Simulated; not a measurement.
# C5H10F at 2 levels of theory: results, times and hardware

C5H10F (SMILES CC[C+](C)CF) has 16 atoms, and is taken here with a charge of +1 and with spin multiplicity 1. A run at the r²SCAN-D4/def2-SVP level (134 basis functions) took 2.0 s, on 2 threads of an Intel Xeon at 2.7 GHz. Every run below took under ten seconds.

Neighbour distances: C–F 1.35 Å, C–C 1.44 to 1.52 Å, C–H 1.09 to 1.10 Å. Single points, computed with an electronic-structure code. Hardware for each run: 2 threads of an Intel Xeon at 2.7 GHz.
- r²SCAN-D4 (def2-SVP, 134 functions; no search from other starts): 2.0 s; energy −295.69536 hartree
- HF (STO-3G, 40 functions): 0.24 s; energy −290.64415 hartree

No cost ratio is given, since the runs differ in settings.

The r²SCAN-D4/def2-SVP run was launched with `dft run input.yaml --threads 2 --pin off --max-ram 4350MiB --events-out events.jsonl --progress --plain --runs-dir runs`.

Times are wall-clock times, each measured once on a shared host, where other jobs can slow it. The times of the program are those of a development build of December 2026. Unless noted, its times include a search for a lower state from other starts. The results hold for the settings shown, and need not be converged.
